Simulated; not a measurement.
# How long does CCSD(T) take for C7H5FO?

C7H5FO (SMILES CC#CC1=C(F)CC1=O) has 14 atoms, and is taken here as neutral and with spin multiplicity 1. A run at the CCSD(T)/def2-SVP level (151 basis functions) finished in 2.3 min, on 2 threads of an Intel Xeon at 2.5 GHz (Skylake/Cascade Lake). Every run below took under five minutes.

Neighbour distances: C–F 1.32 Å, C–O 1.21 Å, C–C 1.23 to 1.57 Å, C–H 1.11 Å. Single points, run with an electronic-structure code. Each run used 2 threads of an Intel Xeon at 2.5 GHz (Skylake/Cascade Lake).
- MP2 (def2-TZVPP, 349 functions; 9 frozen orbitals): 43 s; energy −443.90610 hartree, correlation energy −1.56288 hartree
- CCSD(T) (def2-SVP, 151 functions; 9 frozen orbitals): 2.3 min; energy −443.18733 hartree, correlation energy −1.35811 hartree

No ratio is drawn from the two times, since the runs differ in settings.

Another geometry was used too. Neighbour distances: C–F 1.32 Å, C–O 1.19 Å, C–C 1.20 to 1.55 Å, C–H 1.09 Å. Single point, run with an electronic-structure code. Settings: def2-SVP (151 functions); no search from other starts. r²SCAN-D4 took 6.0 s on 2 threads of an Intel Xeon at 2.5 GHz (Skylake/Cascade Lake). Result: energy −444.13607 hartree, HOMO–LUMO gap 3.82 eV.

The CCSD(T)/def2-SVP run was launched with `dft run input.yaml --threads 2 --pin off --max-ram 5220MiB --events-out events.jsonl --progress --plain --runs-dir runs`.

Times are wall-clock times, each measured once on a shared host, where other jobs can slow it. The times of the program are those of a development build of December 2026. Unless noted, its times include a search for a lower state from other starts. The results hold for the settings shown, and need not be converged.
